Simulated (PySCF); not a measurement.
# Timings for C8H7OP: PBE and PBE0

C8H7OP (SMILES O=[PH]1C=Cc2ccccc21) has 17 atoms, and is taken here as neutral and with spin multiplicity 1. An NMR calculation at the PBE0/pcSseg-1 level (212 basis functions) took 65 s in PySCF, on 1 thread of an Arm Neoverse N1. Every run below took under five minutes.

Neighbour distances include: P–O 1.49 Å, C–P 1.82 Å, C–C 1.35 to 1.47 Å, P–H 1.43 Å. NMR calculations, run with PySCF 2.14.0 (with in-house routines). Settings: pcSseg-1 (212 functions); density fitting. Hardware for each run: 1 thread of an Arm Neoverse N1.
- PBE: 89 s; mean C shielding 43.7 ppm, mean H shielding 23.87 ppm, HOMO–LUMO gap 3.27 eV
- PBE0 (continuum solvent, tetrahydrofuran): 65 s; mean C shielding 45.4 ppm, mean H shielding 23.63 ppm, HOMO–LUMO gap 5.11 eV

No cost ratio is given, since the runs differ in settings.

Each time is the wall time of a single run on a shared host, where other jobs can slow it. The results hold for the settings shown, and need not be converged.
